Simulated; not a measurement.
# How long does PBE0 take for C6H18Mo2?

C6H18Mo2 has 26 atoms, and is taken here as neutral and with spin multiplicity 3, which need not be its ground state. A run at the PBE0-D4/def2-TZVP level (374 basis functions) needed 3.2 min, on 4 threads of an Arm Neoverse V1.

Neighbour distances: Mo–Mo 2.21 Å, Mo–C 2.10 Å, C–H 1.10 to 1.11 Å. Single points, computed with an electronic-structure code. Settings: def2-TZVP (374 functions); unrestricted; no search from other starts; core potential. Hardware for each run: 4 threads of an Arm Neoverse V1.
- PBE-D4 (started from an earlier run): 45 s; energy −375.61986 hartree
- r²SCAN-D4 (started from an earlier run): 88 s; energy −375.81036 hartree
- PBE0-D4: 3.2 min; energy −375.55360 hartree

No ratio to PBE-D4 is drawn for r²SCAN-D4 or PBE0-D4, because of different settings or a start from an earlier run.

The PBE0-D4 run was launched with `dft run in.yaml --threads 4 --pin off --events-out ev --progress --plain --max-ram 6963MiB`.

Each time is the wall time of a single run on a shared host, where other jobs can slow it. The times of the program are those of a development build of December 2026. The results hold for the settings shown, and need not be converged.
